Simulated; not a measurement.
# Timings for KHBr: CAM-B3LYP and PBE0

KHBr has 3 atoms, and is taken here with a charge of +1 and with spin multiplicity 1. A run at the PBE0-D4/def2-TZVPD level (102 basis functions) finished in 3.2 s, on 1 thread of an Arm Neoverse V2. Every run below took under a minute.

Neighbour distances at the start: K–Br 3.38 Å, Br–H 1.44 Å. Geometry optimisation, run with an electronic-structure code. Settings: def2-TZVPD (102 functions). CAM-B3LYP-D4 took 26 s on 1 thread of an Arm Neoverse V2. Result: energy −3174.66481 hartree.

Another geometry was used too. Neighbour distances: K–Br 3.81 Å, Br–H 1.44 Å. Single point with forces, computed with an electronic-structure code. Settings: def2-TZVPD (102 functions). PBE0-D4 took 3.2 s on 1 thread of an Arm Neoverse V2. Result: energy −3174.04279 hartree.

The PBE0-D4 run was launched with `dft run input.yaml --threads 1 --pin off --max-ram 2560MiB --backend cpu --events-out ev --progress --plain --runs-dir out`.

Times are wall-clock times, each measured once on a host shared with other jobs, which makes it rough. The times of the program are those of a development build of December 2026. Unless noted, its times include a search for a lower state from other starts. The results hold for the settings shown, and need not be converged.
